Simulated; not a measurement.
The cost of calculations on MgNH

MgNH has 3 atoms, and is taken here as neutral and with spin multiplicity 3, which need not be its ground state. A run at the CCSD(T)/def2-QZVPP level (150 basis functions) needed 9.5 s, on 4 threads of an AMD EPYC 7B13 (Zen 3).

Neighbour distances: Mg–N 2.01 Å, Mg–H 1.70 Å. Single points, computed with an electronic-structure code. Settings: def2-QZVPP (150 functions); unrestricted.

Method   Energy (hartree)  Correlation energy (hartree)  Wall time  Hardware                          Notes
BLYP     −255.31947        –                             7.5 s      1 thread, AMD EPYC 7B13 (Zen 3)
PBE      −255.12681        –                             6.0 s      1 thread, AMD EPYC 7B13 (Zen 3)
B97M-V   −255.27364        –                             7.5 s      1 thread, AMD EPYC 7B13 (Zen 3)
r²SCAN   −255.26343        –                             6.0 s      1 thread, AMD EPYC 7B13 (Zen 3)
HF       −254.58745        –                             6.5 s      1 thread, AMD EPYC 7B13 (Zen 3)
B3LYP    −255.34785        –                             3.8 s      1 thread, AMD EPYC 7B13 (Zen 3)
PBE0     −255.14931        –                             3.7 s      1 thread, AMD EPYC 7B13 (Zen 3)
ωB97M-V  −255.28974        –                             19 s       1 thread, AMD EPYC 7B13 (Zen 3)
B2PLYP   −255.16982        –                             5.5 s      1 thread, AMD EPYC 7B13 (Zen 3)   6 frozen orbitals
CCSD(T)  −254.80086        −0.21340                      9.5 s      4 threads, AMD EPYC 7B13 (Zen 3)  6 frozen orbitals

No ratio to PBE is drawn for the higher levels, because of different hardware or searches for a lower state.

The CCSD(T) run was launched with:
    dft run in.yaml --threads 4 --pin off --events-out ev --progress --plain --max-ram 9574MiB

Times are wall-clock times, each measured once on a host shared with other jobs, which makes it rough. The times of the program are those of a development build of December 2026. Unless noted, its times include a search for a lower state from other starts. Results belong to these settings; their convergence is not shown here.
